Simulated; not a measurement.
# Timings for C4H5F4N: r²SCAN, CCSD(T) and more

C4H5F4N (SMILES NCC=C(F)C(F)(F)F) has 14 atoms, and is taken here as neutral and with spin multiplicity 1. A run at the CCSD(T)/def2-SVP level (151 basis functions) finished in 2.3 min, on 2 threads of an Arm Neoverse V2. Every run below took under five minutes.

Neighbour distances include: C–F 1.34 to 1.36 Å, C–N 1.46 Å, C–C 1.34 to 1.52 Å, N–H 1.03 Å. Single points, run with an electronic-structure code. Each run used 2 threads of an Arm Neoverse V2.

| Method | Basis | Energy (hartree) | Correlation energy (hartree) | Wall time | Notes |
| --- | --- | --- | --- | --- | --- |
| MP2 | def2-TZVPP (349 functions) | −608.65595 | −1.84758 | 24 s | 9 frozen orbitals |
| CCSD(T) | def2-SVP (151 functions) | −607.59364 | −1.52216 | 2.3 min | 9 frozen orbitals |

No cost ratio is given, since the runs differ in settings.

Another geometry was used too. Neighbour distances include: C–F 1.33 to 1.35 Å, C–N 1.45 Å, C–C 1.32 to 1.51 Å, N–H 1.01 Å. Single point, run with an electronic-structure code. Settings: def2-SVP (151 functions); no search from other starts. r²SCAN-D4 took 3.9 s on 2 threads of an Arm Neoverse V2. Result: energy −608.77919 hartree.

The CCSD(T)/def2-SVP run was launched with `dft run input.yaml --threads 2 --pin off --max-ram 5220MiB --events-out events.jsonl --progress --plain --runs-dir runs`.

Each time is the wall time of a single run on a host shared with other jobs, which makes it rough. The program was a development build of December 2026, and later builds may differ in speed. Unless noted, its times include a search for a lower state from other starts. The results hold for the settings shown, and need not be converged.
